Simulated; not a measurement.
# What HF and r²SCAN cost for BSiHOCl2

BSiHOCl2 has 6 atoms, and is taken here as neutral and with spin multiplicity 1. A run at the r²SCAN-D4/def2-SVP level (87 basis functions) took 1.4 s, on 1 thread of an Intel Xeon 6975P-C (Granite Rapids). Every run below took under ten seconds.

Neighbour distances include: Si–Cl 2.60 Å, B–Cl 1.83 to 1.94 Å, Si–O 1.50 Å, B–Si 1.95 Å. Single points, computed with an electronic-structure code. Each run used 1 thread of an Intel Xeon 6975P-C (Granite Rapids).

| Method | Basis | Energy (hartree) | HOMO–LUMO gap (eV) | Wall time | Notes |
| --- | --- | --- | --- | --- | --- |
| r²SCAN-D4 | def2-SVP (87 functions) | −1310.02318 | 3.89 | 1.4 s | no search from other starts |
| HF | STO-3G (38 functions) | −1293.57290 | – | 0.18 s |  |

No ratio is drawn from the two times, since the runs differ in settings.

The r²SCAN-D4/def2-SVP run was launched with `dft run input.yaml --threads 1 --pin off --max-ram 2610MiB --events-out events.jsonl --progress --plain --runs-dir runs`.

Each time is the wall time of a single run on a host shared with other jobs, which makes it rough. The times of the program are those of a development build of December 2026. Unless noted, its times include a search for a lower state from other starts. Results belong to these settings; their convergence is not shown here.
